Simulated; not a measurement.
# SiHSeCl3 at 2 levels of theory: results, times and hardware

SiHSeCl3 has 6 atoms, and is taken here with a charge of +1 and with spin multiplicity 2. A run at the B3LYP/6-31G* level (113 basis functions) took 47 s, on 1 thread of an Arm Neoverse V2. Every run below took under a minute.

Neighbour distances: Si–Se 2.25 Å, Si–Cl 2.03 Å, Se–H 1.47 Å. Single points, computed with an electronic-structure code. Settings: unrestricted. Each run used 1 thread of an Arm Neoverse V2.

| Method | Basis | Energy (hartree) | Wall time |
| --- | --- | --- | --- |
| HF | STO-3G (55 functions) | −4023.37360 | 2.0 s |
| B3LYP | 6-31G* (113 functions) | −4071.78876 | 47 s |

No cost ratio is given, since the runs differ in settings.

The B3LYP/6-31G* run was launched with `dft run in.yaml --threads 1 --pin off --max-ram 2610MiB --events-out events.jsonl --progress --plain --runs-dir runs`.

Times are wall-clock times, each measured once on a host shared with other jobs, which makes it rough. The times of the program are those of a development build of December 2026. Unless noted, its times include a search for a lower state from other starts. Results belong to these settings; their convergence is not shown here.
